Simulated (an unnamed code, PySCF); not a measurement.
# C5H6O at 3 levels of theory: results, times and hardware

C5H6O (SMILES CC#CC(C)=O) has 12 atoms, and is taken here as neutral and with spin multiplicity 1.

Neighbour distances: C–O 1.21 Å, C–C 1.20 to 1.51 Å, C–H 1.09 Å. Single points, run with the unnamed code. Each run used 2 threads of an Arm Neoverse V2.

| Method | Basis | Energy (hartree) | Wall time | Notes |
| --- | --- | --- | --- | --- |
| r²SCAN-D4 | def2-SVP (114 functions) | −268.94062 | 2.1 s | no search from other starts |
| HF | STO-3G (36 functions) | −264.26171 | 0.16 s |  |

No cost ratio is given, since the runs differ in settings.

Neighbour distances: C–O 1.21 Å, C–C 1.20 to 1.51 Å, C–H 1.09 Å. TDDFT calculation with polarisability, run with PySCF 2.14.0 (with in-house routines). Settings: def2-TZVP (222 functions); density fitting; X3LYP (3 singlets; Tamm–Dancoff). Result: lowest singlet excitation 4.04 eV, HOMO–LUMO gap 5.88 eV.

The r²SCAN-D4/def2-SVP run was launched with `dft run input.yaml --threads 2 --pin off --max-ram 4350MiB --events-out events.jsonl --progress --plain --runs-dir runs`.

Times are wall-clock times, each measured once on a shared host, where other jobs can slow it. The unnamed code was a development build of December 2026, and later builds may differ in speed. Unless noted, its times include a search for a lower state from other starts. The results hold for the settings shown, and need not be converged.
